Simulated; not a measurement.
# How long does CCSD(T) take for BSiH3Cl?

BSiH3Cl has 6 atoms, and is taken here with a charge of −1 and with spin multiplicity 1. A run at the CCSD(T)/def2-TZVPPD level (187 basis functions) needed 37 s, on 2 threads of an Arm Neoverse V2. Every run below took under a minute.

Neighbour distances: B–Cl 1.66 Å, B–Si 1.91 Å, Si–H 1.51 Å. No bond of normal length joins BSiH2Cl and H, which come within 2.25 Å. Single points, computed with an electronic-structure code. Settings: def2-TZVPPD (187 functions). Hardware for each run: 2 threads of an Arm Neoverse V2.
- PBE-D4: 2.6 s; energy −775.90560 hartree
- r²SCAN-D4: 5.5 s; energy −776.19865 hartree
- B3LYP-D4: 3.0 s; energy −776.32649 hartree
- PBE0-D4: 2.8 s; energy −775.95846 hartree, HOMO–LUMO gap 2.45 eV
- ωB97M-V: 9.5 s; energy −776.19116 hartree
- CCSD(T) (11 frozen orbitals): 37 s; energy −775.25667 hartree, correlation energy −0.52788 hartree

With matching settings and hardware, r²SCAN-D4 took about 2.1 times as long as PBE-D4, ωB97M-V about 3.6 times and CCSD(T) about 14 times. The T1 diagnostic reaches 0.053, so coupled cluster is less dependable here than usual.

The CCSD(T) run was launched with `dft run in.yaml --threads 2 --pin off --events-out ev --progress --plain --max-ram 4352MiB`.

Times are wall-clock times, each measured once on a host shared with other jobs, which makes it rough. The times of the program are those of a development build of December 2026. Unless noted, its times include a search for a lower state from other starts. Results belong to these settings; their convergence is not shown here.
